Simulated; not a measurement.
# Timings for MoHOCl4F: HF and r²SCAN

MoHOCl4F has 8 atoms, and is taken here as neutral and with spin multiplicity 1. A run at the r²SCAN-D4/def2-SVP level (136 basis functions) needed 5.7 s, on 2 threads of an Arm Neoverse V2. Every run below took under ten seconds.

Neighbour distances include: Mo–Cl 2.12 to 2.39 Å, Mo–F 1.93 Å, Mo–O 1.73 Å, Cl–Cl 2.26 Å. Single points, run with an electronic-structure code. Hardware for each run: 2 threads of an Arm Neoverse V2.

| Method | Basis | Energy (hartree) | HOMO–LUMO gap (eV) | Wall time | Notes |
| --- | --- | --- | --- | --- | --- |
| r²SCAN-D4 | def2-SVP (136 functions) | −2083.89898 | 1.34 | 5.7 s | no search from other starts; core potential |
| HF | STO-3G (74 functions) | −5926.81195 | – | 4.8 s |  |

No ratio is drawn from the two times, since the runs differ in settings.

The r²SCAN-D4/def2-SVP run was launched with `dft run input.yaml --threads 2 --pin off --max-ram 6090MiB --events-out events.jsonl --progress --plain --runs-dir runs`.

Each time is the wall time of a single run on a host shared with other jobs, which makes it rough. The program was a development build of December 2026, and later builds may differ in speed. Unless noted, its times include a search for a lower state from other starts. The results hold for the settings shown, and need not be converged.
